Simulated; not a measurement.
# C2H8BNSi2: results and run times by method

C2H8BNSi2 (SMILES B[SiH2]N[SiH2]C#C) has 14 atoms, and is taken here as neutral and with spin multiplicity 1. A run at the r²SCAN-D4/def2-SVP level (132 basis functions) took 6.0 s, on 2 threads of an AMD EPYC (Zen 3). Every run below took under ten seconds.

Neighbour distances include: Si–N 1.73 to 1.75 Å, Si–C 1.86 Å, B–Si 1.96 Å, C–C 1.20 Å. Single points, computed with an electronic-structure code. Each run used 2 threads of an AMD EPYC (Zen 3).

| Method | Basis | Energy (hartree) | HOMO–LUMO gap (eV) | Wall time | Notes |
| --- | --- | --- | --- | --- | --- |
| r²SCAN-D4 | def2-SVP (132 functions) | −739.08378 | 2.97 | 6.0 s | no search from other starts |
| HF | STO-3G (46 functions) | −728.72433 | – | 0.80 s |  |

No ratio is drawn from the two times, since the runs differ in settings.

The r²SCAN-D4/def2-SVP run was launched with `dft run input.yaml --threads 2 --pin off --max-ram 5220MiB --events-out events.jsonl --progress --plain --runs-dir runs`.

Each time is the wall time of a single run on a shared host, where other jobs can slow it. The program was a development build of December 2026, and later builds may differ in speed. Unless noted, its times include a search for a lower state from other starts. Results belong to these settings; their convergence is not shown here.
